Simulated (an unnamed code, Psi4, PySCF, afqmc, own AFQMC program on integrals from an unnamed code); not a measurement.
C2H8N2: results and run times by method

C2H8N2 (SMILES CN(C)N) has 12 atoms, and is taken here as neutral and with spin multiplicity 3, which need not be its ground state.

Neighbour distances: N–N 1.45 Å, C–N 1.44 Å, N–H 1.02 Å, C–H 1.09 to 1.10 Å. Single points, run with Psi4 1.11. Settings: 6-31G* (72 functions); unrestricted.

Method      Energy (hartree)  Correlation energy (hartree)  Dipole (D)  Wall time  Hardware                                               Notes
PBE         −190.01445        –                             1.31        46 s       1 thread, Intel Xeon Platinum 8259CL (Cascade Lake)
r²SCAN      −190.13555        –                             1.93        2.2 min    1 thread, Intel Xeon Platinum 8259CL (Cascade Lake)
HF          −188.97811        –                             3.69        7.2 s      1 thread, Intel Xeon Platinum 8259CL (Cascade Lake)    also forces
B3LYP       −190.25544        –                             1.70        54 s       1 thread, AMD EPYC 7B13 (Zen 3)                        also forces
HSE06       −190.03964        –                             1.81        71 s       1 thread, AMD EPYC 9R45 (Zen 5)                        also forces
PBE0        −190.02230        –                             1.91        49 s       1 thread, AMD EPYC 7B13 (Zen 3)
DSD-PBEP86  −189.79505        –                             –           47 s       1 thread, AMD EPYC 7B13 (Zen 3)                        4 frozen orbitals; density fitting for correlation
MP2         −189.56585        −0.58774                      –           6.3 s      1 thread, Intel Xeon Platinum 8259CL (Cascade Lake)    4 frozen orbitals
MP3         −189.59918        −0.62107                      –           10 s       1 thread, AMD EPYC 7B13 (Zen 3)                        4 frozen orbitals
CCSD        −189.61606        −0.63795                      –           55 s       1 thread, Intel Xeon Platinum 8259CL (Cascade Lake)    4 frozen orbitals
CCSD(T)     −189.63699        −0.65889                      –           3.0 min    1 thread, Intel Xeon Platinum 8488C (Sapphire Rapids)  4 frozen orbitals

With matching settings and hardware, r²SCAN took about 2.8 times as long as PBE. No ratio to PBE is drawn for the other higher levels, since the runs differ in hardware or settings. MP2 gives 89 % of the correlation energy of CCSD(T). The T1 diagnostic reaches 0.045, so coupled cluster is less dependable here than usual.

Another geometry was used too. Neighbour distances: N–N 1.44 Å, C–N 1.44 Å, N–H 1.02 Å, C–H 1.10 to 1.11 Å. The geometry need not be a minimum. Single points, run with the unnamed code. Settings: unrestricted.

Method   Basis                       Energy (hartree)  Correlation energy (hartree)  Hardware                                           Notes
PBE      def2-TZVP (172 functions)   −190.13248        –                             1 thread, AMD EPYC 7R13 (Zen 3)
r²SCAN   def2-TZVP (172 functions)   −190.25653        –                             1 thread, AMD EPYC 7R13 (Zen 3)
ωB97M-V  def2-TZVP (172 functions)   −190.25277        –                             1 thread, AMD EPYC 7R13 (Zen 3)
B2PLYP   def2-TZVP (172 functions)   −190.18654        –                             1 thread, AMD EPYC 7R13 (Zen 3)                    4 frozen orbitals
MP2      def2-QZVPP (468 functions)  −189.96010        −0.82431                      1 × NVIDIA H100 + 1 thread, AMD EPYC 7R13 (Zen 3)  4 frozen orbitals
CCSD(T)  def2-TZVPP (236 functions)  −189.96879        −0.85671                      1 × NVIDIA H100 + 1 thread, AMD EPYC 7R13 (Zen 3)  4 frozen orbitals

No ratio to PBE/def2-TZVP is drawn for the higher levels, because of different hardware or settings or searches for a lower state.

The geometry is the same as just above. Single point, run with afqmc (an in-house AFQMC program). Settings: def2-TZVP (172 functions); unrestricted; 26 correlated electrons; integrals made beforehand. AFQMC/CISD (phaseless, with the CISD trial state; statistical error 0.65 millihartree) result: energy −189.94464 hartree.

Neighbour distances: N–N 1.45 Å, C–N 1.44 Å, N–H 1.02 Å, C–H 1.09 to 1.10 Å. Single points, run with PySCF 2.14.0. Settings: 6-31G* (72 functions); unrestricted. Each one ran with 1 thread of an Arm Neoverse V1.

Method   Energy (hartree)  Correlation energy (hartree)  Dipole (D)  Notes
PBE      −190.01445        –                             1.31
r²SCAN   −190.13555        –                             1.93
PBE0     −190.02230        –                             1.91
B2PLYP   −190.01209        –                             –           4 frozen orbitals
CCSD(T)  −189.63699        −0.65889                      –           4 frozen orbitals

The CCSD(T)/def2-TZVPP run was launched with:
    dft run in.yaml --threads 1 --pin off --events-out ev --progress --plain --max-ram 16896MiB --backend cuda --devices 0, --max-vram 18GiB

Times are wall-clock times, each measured once on a shared host, where other jobs can slow it. The results hold for the settings shown, and need not be converged.
